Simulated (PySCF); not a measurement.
# Timings for C3H10Si3: ωB97X-D and PBE0

C3H10Si3 (SMILES C#CC([SiH3])([SiH3])[SiH3]) has 16 atoms, and is taken here as neutral and with spin multiplicity 1. An NMR calculation at the PBE0/pcSseg-1 level (173 basis functions) needed 55 s in PySCF, on 1 thread of an AMD EPYC. Every run below took under five minutes.

Neighbour distances: Si–C 1.90 to 1.91 Å, C–C 1.21 to 1.45 Å, Si–H 1.49 Å, C–H 1.07 Å. NMR calculations, run with PySCF 2.14.0 (with in-house routines). Settings: pcSseg-1 (173 functions); density fitting. Each one ran with 1 thread of an AMD EPYC.

| Method | Mean C shielding (ppm) | Mean H shielding (ppm) | HOMO–LUMO gap (eV) | Wall time | Notes |
| --- | --- | --- | --- | --- | --- |
| PBE0 | 136.7 | 27.31 | 7.49 | 55 s | continuum solvent, cyclohexane; also field gradients |
| ωB97X-D | 137.3 | 27.49 | 10.99 | 63 s |  |

No ratio is drawn from the two times, since the runs differ in settings.

Each time is the wall time of a single run on a shared host, where other jobs can slow it. The results hold for the settings shown, and need not be converged.
